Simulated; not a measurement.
# C3H4OSi: results and run times by method

C3H4OSi has 9 atoms, and is taken here with a charge of +1 and with spin multiplicity 2. A run at the r²SCANh/ANO-RCC-VTZP level (210 basis functions) needed 33 s, on 2 threads of an Arm Neoverse V2. Every run below took under a minute.

Neighbour distances include: Si–C 1.84 to 1.92 Å, C–O 1.23 Å, C–C 1.39 to 1.40 Å, Si–H 1.42 to 1.51 Å. The geometry need not be a minimum. Single point, run with an electronic-structure code. Settings: 6-31G (57 functions); unrestricted. CCSD(T) (9 frozen orbitals) took 9.0 s on 2 threads of an Arm Neoverse V2. Result: energy −479.64445 hartree, correlation energy −0.46755 hartree.

⟨S²⟩ of the unrestricted determinant reaches 0.98, against 0.75 for a pure spin state. The T1 diagnostic reaches 0.049, so coupled cluster is less dependable here than usual.

Another geometry was used too. Neighbour distances include: Si–C 1.95 to 2.00 Å, C–O 1.26 Å, C–C 1.40 to 1.55 Å, Si–H 1.56 Å. The geometry need not be a minimum. Single point with forces, run with an electronic-structure code. Settings: ANO-RCC-VTZP (210 functions); unrestricted. r²SCANh took 33 s on 2 threads of an Arm Neoverse V2. Result: energy −481.64909 hartree.

The r²SCANh/ANO-RCC-VTZP run was launched with `dft run in.yaml --threads 2 --pin off --events-out ev --progress --plain --max-ram 4352MiB`.

Times are wall-clock times, each measured once on a shared host, where other jobs can slow it. The program was a development build of December 2026, and later builds may differ in speed. Unless noted, its times include a search for a lower state from other starts. The results hold for the settings shown, and need not be converged.
